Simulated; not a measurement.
# How long does HSE06 take for Pb36O35?

The system is a periodic cell of composition Pb36O35. A run at the HSE06 level (71 atoms, 2×2×2 k mesh) finished in 25 min, on 16 threads of an Intel Xeon Platinum 8488C (Sapphire Rapids).

Cell: 71 atoms, space group P-4m2, edges of 11.970, 11.970 and 10.020 Å, angles of 90°, 20.22 Å³ per atom. Single point, computed with an electronic-structure code. Settings: plane waves to 420 eV with PAW; a 2×2×2 k mesh; no spin polarisation. HSE06 took 25 min on 16 threads of an Intel Xeon Platinum 8488C (Sapphire Rapids). Result: gap 0.73 eV.

Starting cell: 71 atoms, edges of 11.970, 11.970 and 10.020 Å, angles of 90°, 20.22 Å³ per atom. Relaxation of the atoms, run with an electronic-structure code. Further output: fields on a grid. Settings: plane waves to 420 eV with PAW; a 2×2×2 k mesh; no spin polarisation. PBE took 2.9 min on 16 threads of an Intel Xeon Platinum 8488C (Sapphire Rapids). Result: gap 0.32 eV.

The HSE06 run was launched with `dft run input.yaml --threads 16 --pin off --max-ram 63488MiB --backend cpu --events-out ev --progress --plain --runs-dir out`.

Times are wall-clock times, each measured once on a host shared with other jobs, which makes it rough. The times of the program are those of a development build of December 2026. Gaps are read on the k mesh, which can miss the band edges. The results hold for the settings shown, and need not be converged.
